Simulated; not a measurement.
# Timings for ZnHSO: PBE, CCSD(T) and more

ZnHSO has 4 atoms, and is taken here with a charge of −1 and with spin multiplicity 1. A run at the CCSD(T)/def2-TZVPPD level (175 basis functions) took 48 s, on 2 threads of an Arm Neoverse V1. Every run below took under a minute.

Neighbour distances: Zn–S 2.23 Å, Zn–O 1.91 Å, S–O 1.75 Å, Zn–H 1.55 Å. Single points, computed with an electronic-structure code. Settings: def2-TZVPPD (175 functions). Each one ran with 2 threads of an Arm Neoverse V1.
- PBE-D4: 2.1 s; energy −2252.98035 hartree
- r²SCAN-D4: 4.8 s; energy −2253.41163 hartree
- B3LYP-D4: 3.2 s; energy −2253.56049 hartree
- PBE0-D4: 3.2 s; energy −2253.01722 hartree, HOMO–LUMO gap 3.41 eV
- ωB97M-V: 11 s; energy −2253.34630 hartree
- CCSD(T) (15 frozen orbitals): 48 s; energy −2251.76246 hartree, correlation energy −0.95342 hartree

On like hardware and at like settings, r²SCAN-D4 took about 2.3 times as long as PBE-D4, ωB97M-V about 5.0 times and CCSD(T) about 23 times.

The CCSD(T) run was launched with `dft run in.yaml --threads 2 --pin off --events-out ev --progress --plain --max-ram 4352MiB`.

Times are wall-clock times, each measured once on a host shared with other jobs, which makes it rough. The program was a development build of December 2026, and later builds may differ in speed. Unless noted, its times include a search for a lower state from other starts. Results belong to these settings; their convergence is not shown here.
